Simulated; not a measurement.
SrLa35O53 at 3 levels of theory: results, times and hardware

The system is a supercell of composition SrLa35O53. A run at the HSE06 level (89 atoms, 1×1×1 k mesh) needed 13 min, on 8 threads of an Intel Xeon Platinum 8259CL (Cascade Lake), building on an earlier run.

Cell: 89 atoms, edges of 11.822, 11.822 and 12.376 Å, angles of 90°, 90° and 120°, 16.83 Å³ per atom. Single points with forces, computed with an electronic-structure code. Settings: spin-polarised; total moment held. Each one ran with 8 threads of an Intel Xeon Platinum 8259CL (Cascade Lake).

Method  Basis                         k mesh         Gap (eV)  Largest force (eV/Å)  Net moment (μB)  Wall time  Notes
PBE     PAW (an earlier set), 420 eV  2×2×2 shifted  1.00      0.042                 1.00             4.0 min    started from an earlier run; also populations, field gradients and analysis of states
r²SCAN  PAW (an earlier set), 500 eV  1×1×1          1.30      0.060                 1.00             58 s
HSE06   PAW (an earlier set), 420 eV  1×1×1          1.78      0.179                 1.00             13 min     started from an earlier run; also populations, field gradients and analysis of states

No ratio to PBE is drawn for r²SCAN or HSE06, since the runs differ in settings.

The HSE06 run was launched with:
    dft run input.yaml --threads 8 --pin off --max-ram 19783MiB --backend cpu --events-out ev --progress --plain --runs-dir out

Times are wall-clock times, each measured once on a host shared with other jobs, which makes it rough. The times of the program are those of a development build of December 2026. With spin, its times can include a search for a lower state. Gaps lie between the cell's highest filled and lowest empty level on the k mesh. Results belong to these settings; their convergence is not shown here.
